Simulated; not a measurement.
# BSiPH3 at 2 levels of theory: results, times and hardware

BSiPH3 (SMILES B[Si]#[PH+]) has 6 atoms, and is taken here with a charge of +1 and with spin multiplicity 1. A run at the r²SCAN-D4/def2-SVP level (65 basis functions) finished in 0.67 s, on 2 threads of an Intel Xeon Platinum 8375C (Ice Lake). Every run below took under ten seconds.

Neighbour distances: Si–P 2.09 Å, B–Si 1.91 Å, P–H 1.42 Å, B–H 1.17 Å. Single points, run with an electronic-structure code. Each one ran with 2 threads of an Intel Xeon Platinum 8375C (Ice Lake).

| Method | Basis | Energy (hartree) | HOMO–LUMO gap (eV) | Wall time | Notes |
| --- | --- | --- | --- | --- | --- |
| r²SCAN-D4 | def2-SVP (65 functions) | −656.81701 | 2.28 | 0.67 s | no search from other starts |
| HF | STO-3G (26 functions) | −648.34087 | – | 0.10 s |  |

No ratio is drawn from the two times, since the runs differ in settings.

The r²SCAN-D4/def2-SVP run was launched with `dft run input.yaml --threads 2 --pin off --max-ram 4350MiB --events-out events.jsonl --progress --plain --runs-dir runs`.

Each time is the wall time of a single run on a host shared with other jobs, which makes it rough. The program was a development build of December 2026, and later builds may differ in speed. Unless noted, its times include a search for a lower state from other starts. Results belong to these settings; their convergence is not shown here.
